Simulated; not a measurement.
# C6H3NO at 2 levels of theory: results, times and hardware

C6H3NO (SMILES N#CC=Cc1cc1=O) has 11 atoms, and is taken here as neutral and with spin multiplicity 1. A run at the r²SCAN-D4/def2-SVP level (127 basis functions) finished in 2.3 s, on 2 threads of an Intel Xeon at 2.7 GHz. Every run below took under ten seconds.

Neighbour distances: C–O 1.19 Å, C–N 1.15 Å, C–C 1.35 to 1.44 Å, C–H 1.07 to 1.08 Å. Single points, run with an electronic-structure code. Hardware for each run: 2 threads of an Intel Xeon at 2.7 GHz.

| Method | Basis | Energy (hartree) | Wall time | Notes |
| --- | --- | --- | --- | --- |
| r²SCAN-D4 | def2-SVP (127 functions) | −359.82171 | 2.3 s | no search from other starts |
| HF | STO-3G (43 functions) | −353.55383 | 0.33 s |  |

No ratio is drawn from the two times, since the runs differ in settings.

The r²SCAN-D4/def2-SVP run was launched with `dft run input.yaml --threads 2 --pin off --max-ram 4350MiB --events-out events.jsonl --progress --plain --runs-dir runs`.

Times are wall-clock times, each measured once on a host shared with other jobs, which makes it rough. The times of the program are those of a development build of December 2026. Unless noted, its times include a search for a lower state from other starts. Results belong to these settings; their convergence is not shown here.
